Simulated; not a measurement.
# CH2Cl3V: results and run times by method

CH2Cl3V has 7 atoms, and is taken here as neutral and with spin multiplicity 1. A run at the CCSD(T)/def2-TZVP level (199 basis functions) finished in 1.8 min, on 4 threads of an Arm Neoverse V2, building on an earlier run.

Neighbour distances: V–Cl 2.12 to 2.16 Å, V–C 1.74 Å, C–H 1.10 Å. Single points, run with an electronic-structure code. Settings: no search from other starts. Each run used 4 threads of an Arm Neoverse V2.

| Method | Basis | Energy (hartree) | Correlation energy (hartree) | HOMO–LUMO gap (eV) | Dipole (D) | Wall time | Notes |
| --- | --- | --- | --- | --- | --- | --- | --- |
| LDA | def2-TZVP (199 functions) | −2357.16066 | – | 1.29 | – | 1.3 s | started from an earlier run |
| PBE-D4 | def2-TZVP (199 functions) | −2363.28184 | – | 1.35 | – | 2.4 s | started from an earlier run |
| r²SCAN-D4 | def2-TZVP (199 functions) | −2363.96413 | – | 1.65 | 1.77 | 6.0 s | started from an earlier run; also forces |
| HF | 6-31G (79 functions) | −2360.20047 | – | 10.69 | – | 0.75 s |  |
| CAM-B3LYP-D4 | def2-TZVP (199 functions) | −2364.12306 | – | 6.24 | – | 4.4 s | started from an earlier run |
| PBE0-D4 | def2-TZVP (199 functions) | −2363.36274 | – | 3.72 | – | 3.7 s | started from an earlier run |
| ωB97M-V | def2-TZVP (199 functions) | −2363.90383 | – | 8.29 | – | 11 s | started from an earlier run |
| B2PLYP | def2-TZVP (199 functions) | −2363.48548 | – | – | – | 6.0 s | 21 frozen orbitals; started from an earlier run |
| RPA@PBE | def2-TZVP (199 functions) | −2362.26721 | −1.94154 | – | – | 4.6 s | 21 frozen orbitals; started from an earlier run |
| CCSD(T) | def2-TZVP (199 functions) | −2361.80066 | −1.34235 | – | – | 1.8 min | 21 frozen orbitals; started from an earlier run |

No ratio to PBE-D4/def2-TZVP is drawn for the higher levels, because of different settings or a start from an earlier run. The T1 diagnostic reaches 0.054, so coupled cluster is less dependable here than usual.

The CCSD(T)/def2-TZVP run was launched with `dft run in.yaml --threads 4 --pin off --events-out ev --progress --plain --max-ram 3916MiB`.

Each time is the wall time of a single run on a host shared with other jobs, which makes it rough. The program was a development build of December 2026, and later builds may differ in speed. Results belong to these settings; their convergence is not shown here.
